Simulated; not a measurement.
# The cost of calculations on GaN2H5ClF

GaN2H5ClF has 10 atoms, and is taken here as neutral and with spin multiplicity 1. A geometry optimisation at the B3LYP/def2-SVP level (117 basis functions) took 20 s, on 4 threads of an AMD EPYC 9R45 (Zen 5).

Neighbour distances at the start: Ga–Cl 2.23 Å, Ga–N 1.80 to 1.84 Å, F–H 0.93 Å, N–H 1.01 to 1.02 Å. No bond of normal length joins GaN2H4Cl and HF, which come within 2.56 Å. Geometry optimisation, run with an electronic-structure code. Settings: def2-SVP (117 functions). B3LYP took 20 s on 4 threads of an AMD EPYC 9R45 (Zen 5). Result: energy −2597.02162 hartree, dipole 1.03 D.

Neighbour distances at the start: Ga–Cl 2.23 Å, Ga–N 1.80 Å, F–H 0.91 Å, N–H 1.00 Å. No bond of normal length joins GaN2H4Cl and HF, which come within 2.57 Å. Geometry optimisation, computed with an electronic-structure code. Settings: def2-SVP (117 functions). HF took 16 s on 2 threads of an Arm Neoverse V1. Result: energy −2593.55101 hartree, dipole 1.67 D.

The B3LYP run was launched with `dft run input.yaml --threads 4 --pin off --max-ram 5120MiB --backend cpu --events-out ev --progress --plain --runs-dir out`.

Times are wall-clock times, each measured once on a host shared with other jobs, which makes it rough. The times of the program are those of a development build of December 2026. Unless noted, its times include a search for a lower state from other starts. Results belong to these settings; their convergence is not shown here.
